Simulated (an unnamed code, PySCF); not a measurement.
# What PBE and PBE0 cost for WO2F2

WO2F2 has 5 atoms, and is taken here with a charge of −1 and with spin multiplicity 2. A run at the PBE0-D4/def2-TZVPD level (203 basis functions) finished in 5.5 s in the unnamed code, on 4 threads of an Arm Neoverse V2, building on an earlier run.

Neighbour distances: W–F 1.95 Å, W–O 1.74 Å. Single points with forces, run with PySCF 2.14.0. Settings: W def2-SVP with ECP60, O def2-SVP, F def2-SVP (88 functions); unrestricted; density fitting; started from an earlier run. Each one ran with 2 threads of an Arm Neoverse V2.

| Method | Energy (hartree) |
| --- | --- |
| BP86 | −417.35162 |
| M06-L | −417.21342 |
| TPSS | −417.26735 |
| TPSSh | −417.20015 |

No ratio to BP86 is drawn for M06-L, TPSS or TPSSh, because of a start from an earlier run. The highest filled level lies above zero in at least one run, where the extra charge is then held only by the finite basis.

Another geometry was used too. Neighbour distances: W–F 1.87 Å, W–O 1.71 Å. Single points, run with the unnamed code. Settings: def2-TZVPD (203 functions); unrestricted; no search from other starts; core potential; started from an earlier run. Each run used 4 threads of an Arm Neoverse V2.

| Method | Energy (hartree) | Wall time |
| --- | --- | --- |
| PBE-D4 | −417.36370 | 3.9 s |
| r²SCAN-D4 | −417.53474 | 9.5 s |
| PBE0-D4 | −417.27830 | 5.5 s |

No ratio to PBE-D4 is drawn for r²SCAN-D4 or PBE0-D4, because of a start from an earlier run. The highest filled level lies above zero in at least one run, where the extra charge is then held only by the finite basis.

The PBE0-D4/def2-TZVPD run was launched with `dft run in.yaml --threads 4 --pin off --events-out ev --progress --plain --max-ram 3916MiB`.

Each time is the wall time of a single run on a host shared with other jobs, which makes it rough. The unnamed code was a development build of December 2026, and later builds may differ in speed. The results hold for the settings shown, and need not be converged.
